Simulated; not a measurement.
# How long does r²SCAN take for CHGeLiO?

CHGeLiO has 5 atoms, and is taken here as neutral and with spin multiplicity 1. A run at the r²SCAN-D4/def2-SVP level (74 basis functions) finished in 5.4 s, on 1 thread of an AMD EPYC (Zen 3). Every run below took under ten seconds.

Neighbour distances include: Ge–O 1.91 Å, Ge–C 1.97 Å, Li–Ge 2.91 Å, C–O 1.28 Å. Single points, computed with an electronic-structure code. Each one ran with 1 thread of an AMD EPYC (Zen 3).
- r²SCAN-D4 (def2-SVP, 74 functions; no search from other starts): 5.4 s; energy −2197.90488 hartree
- HF (STO-3G, 34 functions): 1.5 s; energy −2170.77703 hartree

No ratio is drawn from the two times, since the runs differ in settings.

The r²SCAN-D4/def2-SVP run was launched with `dft run input.yaml --threads 1 --pin off --max-ram 2610MiB --events-out events.jsonl --progress --plain --runs-dir runs`.

Times are wall-clock times, each measured once on a shared host, where other jobs can slow it. The times of the program are those of a development build of December 2026. Unless noted, its times include a search for a lower state from other starts. The results hold for the settings shown, and need not be converged.
